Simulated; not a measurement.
# The cost of calculations on Rb2F

Rb2F has 3 atoms, and is taken here with a charge of +1 and with spin multiplicity 1. A run at the CCSD(T)/def2-TZVPP level (111 basis functions) took 1.8 s, on 4 threads of an Arm Neoverse V2, building on an earlier run. Every run below took under ten seconds.

Neighbour distances: Rb–Rb 4.35 Å, Rb–F 2.49 Å. Single points, computed with an electronic-structure code. Settings: core potential. Each one ran with 4 threads of an Arm Neoverse V2.
- PBE-D4 (def2-TZVP, 97 functions; no search from other starts; started from an earlier run): 0.60 s; energy −147.92549 hartree, HOMO–LUMO gap 4.49 eV
- r²SCAN-D4 (def2-TZVP, 97 functions; no search from other starts; started from an earlier run): 1.2 s; energy −148.01482 hartree, HOMO–LUMO gap 5.58 eV
- PBE0-D4 (def2-TZVP, 97 functions): 0.70 s; energy −147.92468 hartree, HOMO–LUMO gap 6.89 eV
- CCSD(T) (def2-TZVPP, 111 functions; 1 frozen orbital; no search from other starts; started from an earlier run): 1.8 s; energy −147.53351 hartree, correlation energy −0.48252 hartree

No ratio to PBE-D4/def2-TZVP is drawn for r²SCAN-D4/def2-TZVP, PBE0-D4/def2-TZVP or CCSD(T)/def2-TZVPP, because of different settings or a start from an earlier run.

The CCSD(T)/def2-TZVPP run was launched with `dft run in.yaml --threads 4 --pin off --events-out ev --progress --plain --max-ram 3916MiB`.

Each time is the wall time of a single run on a host shared with other jobs, which makes it rough. The program was a development build of December 2026, and later builds may differ in speed. Unless noted, its times include a search for a lower state from other starts. The results hold for the settings shown, and need not be converged.
